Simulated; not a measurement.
# Timings for SrZn2Bi2: PBEsol and HSE06

The system is a crystal of composition SrZn2Bi2. A run at the HSE06 level (5 atoms, 6×6×2 k mesh) finished in 56 s, on 4 threads of an Arm Neoverse V1. Every run below took under a minute.

Cell: 5 atoms, space group P-3m1, edges of 4.646, 4.646 and 7.826 Å, angles of 90°, 90° and 120°, 29.26 Å³ per atom. Single points with forces and stress, run with an electronic-structure code. Settings: plane waves to 420 eV with PAW; a 6×6×2 k mesh; no spin polarisation. Each one ran with 4 threads of an Arm Neoverse V1.
- PBEsol (also fields on a grid): 2.4 s; no gap, pressure −1.0 GPa, largest force 0.018 eV/Å
- HSE06: 56 s; no gap, pressure 0.4 GPa, largest force 0.077 eV/Å

No cost ratio is given, since the runs differ in settings.

The HSE06 run was launched with `dft run input.yaml --threads 4 --pin off --max-ram 4608MiB --backend cpu --events-out ev --progress --plain --runs-dir out`.

Each time is the wall time of a single run on a host shared with other jobs, which makes it rough. The program was a development build of December 2026, and later builds may differ in speed. Results belong to these settings; their convergence is not shown here.
